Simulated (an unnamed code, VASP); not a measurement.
# How long does HSE06 take for LiTaO2?

The system is a crystal of composition LiTaO2. A run at the HSE06 level (8 atoms, 8×8×2 k mesh) took 29 min in VASP, with 8 MPI ranks on an Intel Xeon Platinum 8488C (Sapphire Rapids).

Cell: 8 atoms, space group P6_3/mmc, edges of 2.914, 2.914 and 10.586 Å, angles of 90°, 90° and 120°, 9.73 Å³ per atom. Single points with forces and stress, computed with VASP 6.6.1. Settings: plane waves to 520 eV with PAW (Li_sv, O, Ta_pv); no spin polarisation.
- PBE (8×8×2 mesh): 21 s with 8 MPI ranks on an Intel Xeon Platinum 8488C (Sapphire Rapids); gap 1.90 eV, largest force 0.002 eV/Å
- r²SCAN (10×10×4 mesh): 97 s with 4 MPI ranks on an Intel Xeon 6975P-C (Granite Rapids); gap 2.07 eV, largest force 0.185 eV/Å
- HSE06 (8×8×2 mesh; PRECFOCK = Fast): 29 min with 8 MPI ranks on an Intel Xeon Platinum 8488C (Sapphire Rapids); gap 2.66 eV, largest force 0.513 eV/Å

No ratio to PBE is drawn for r²SCAN or HSE06, since the runs differ in hardware or settings. The gap is 0.76 eV wider with HSE06 than with PBE. The time of HSE06 includes a first step with PBE, which took 18 s.

Another cell: 8 atoms, space group P6_3/mmc, edges of 2.913, 2.913 and 10.590 Å, angles of 90°, 90° and 120°, 9.72 Å³ per atom. Single points with forces and stress, computed with the unnamed code. Settings: no spin polarisation. Each one ran with 1 thread of an Intel Xeon at 2.5 GHz (Skylake/Cascade Lake).
- PBE (plane waves to 420 eV with PAW; 6×6×2 mesh): gap 1.90 eV, pressure 0.0 GPa, largest force 0.001 eV/Å
- r²SCAN (plane waves to 500 eV with PAW; 12×12×4 mesh): gap 2.09 eV, pressure −5.4 GPa, largest force 0.241 eV/Å
- HSE06 (plane waves to 420 eV with PAW; 6×6×2 mesh; also bands on a path, DOS, populations and fields on a grid): gap 2.66 eV, pressure −7.0 GPa, largest force 0.460 eV/Å

No ratio to PBE is drawn for r²SCAN or HSE06, since the runs differ in settings. From PBE to HSE06 the gap goes from 1.90 to 2.66 eV.

Each step of the HSE06 (VASP) run was launched with `mpirun -np 8 vasp_std > vasp.out`.

Each time is the wall time of a single run on a shared host, where other jobs can slow it. Gaps are read on the k mesh, which can miss the band edges. Results belong to these settings; their convergence is not shown here.
